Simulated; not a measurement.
# What BLYP and CCSD(T) cost for CH3ITe

CH3ITe (SMILES [TeH]CI) has 6 atoms, and is taken here as neutral and with spin multiplicity 1. A run at the CCSD(T)/def2-TZVPP level (173 basis functions) took 33 s, on 2 threads of an AMD EPYC 9R45 (Zen 5).

Neighbour distances: C–I 2.14 Å, C–Te 2.13 Å, Te–H 1.66 Å, C–H 1.08 to 1.09 Å. Single points, computed with an electronic-structure code. Settings: core potential. Each run used 2 threads of an AMD EPYC 9R45 (Zen 5).

| Method | Basis | Energy (hartree) | Correlation energy (hartree) | HOMO–LUMO gap (eV) | Dipole (D) | Wall time | Notes |
| --- | --- | --- | --- | --- | --- | --- | --- |
| BLYP-D4 | def2-TZVPP (173 functions) | −605.52638 | – | 2.89 | – | 0.80 s |  |
| PBEsol | def2-TZVPP (173 functions) | −604.84316 | – | – | – | 0.80 s |  |
| B97M-V | def2-TZVPP (173 functions) | −605.61844 | – | 3.34 | – | 2.9 s |  |
| r²SCAN-D4 | def2-TZVPP (173 functions) | −605.83966 | – | 3.33 | 1.30 | 1.8 s | also forces |
| CAM-B3LYP-D4 | def2-TZVPP (173 functions) | −605.62210 | – | 7.01 | – | 1.2 s |  |
| HSE06-D4 | def2-TZVPP (173 functions) | −605.61682 | – | 4.03 | – | 1.2 s |  |
| PBE0-D4 | def2-TZVPP (173 functions) | −605.62284 | – | 4.79 | – | 1.1 s |  |
| B2PLYP | def2-TZVPP (173 functions) | −605.26116 | – | – | – | 2.3 s | 9 frozen orbitals |
| MP2 | def2-QZVPP (311 functions) | −604.76440 | −1.48678 | – | – | 6.5 s | 9 frozen orbitals |
| RPA@PBE | def2-TZVPP (173 functions) | −604.75433 | −1.51741 | – | – | 2.2 s | 9 frozen orbitals |
| CCSD(T) | def2-TZVPP (173 functions) | −604.40778 | −1.13545 | – | – | 33 s | 9 frozen orbitals |

At the same numerical settings on the same kind of machine, B2PLYP/def2-TZVPP took about 0.79 times as long as B97M-V/def2-TZVPP, RPA@PBE/def2-TZVPP about 0.76 times and CCSD(T)/def2-TZVPP about 11 times. A ratio under one can come from fewer iterations or a quieter host. No ratio to B97M-V/def2-TZVPP is drawn for MP2/def2-QZVPP, since the runs differ in settings.

The CCSD(T)/def2-TZVPP run was launched with `dft run in.yaml --threads 2 --pin off --events-out ev --progress --plain --max-ram 4352MiB`.

Each time is the wall time of a single run on a host shared with other jobs, which makes it rough. The times of the program are those of a development build of December 2026. Unless noted, its times include a search for a lower state from other starts. Results belong to these settings; their convergence is not shown here.
